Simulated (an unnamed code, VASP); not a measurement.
# Timings for InAs3N4: PBEsol and r²SCAN

The system is a crystal of composition InAs3N4. A relaxation of cell and atoms at the r²SCAN+rVV10 level (8 atoms, 6×6×6 k mesh) finished in 14 min in VASP, with 1 MPI rank on an Intel Xeon.

Starting cell: 8 atoms, space group Pm-3m, edges of 4.570 Å, angles of 90°, 11.93 Å³ per atom. Relaxation of cell and atoms, computed with VASP 6.6.1. Settings: plane waves to 660 eV with PAW (As, In_d, N); a 6×6×6 k mesh; no spin polarisation. r²SCAN+rVV10 took 14 min with 1 MPI rank on an Intel Xeon. Result: relaxed volume 12.05 Å³/atom, no gap.

The time of r²SCAN+rVV10 includes a first relaxation with PBE, which took 2.3 min.

Starting cell: 8 atoms, space group Pm-3m, edges of 5.082 Å, angles of 90°, 16.41 Å³ per atom. Relaxation of cell and atoms, run with the unnamed code. Settings: plane waves to 420 eV with PAW; a 4×4×4 k mesh; no spin polarisation. PBEsol result: relaxed volume 11.93 Å³/atom, no gap.

Each step of the r²SCAN+rVV10 run was launched with `mpirun -np 1 vasp_std > vasp.out`.

Each time is the wall time of a single run on a shared host, where other jobs can slow it. The unnamed code was a development build of December 2026. Results belong to these settings; their convergence is not shown here.
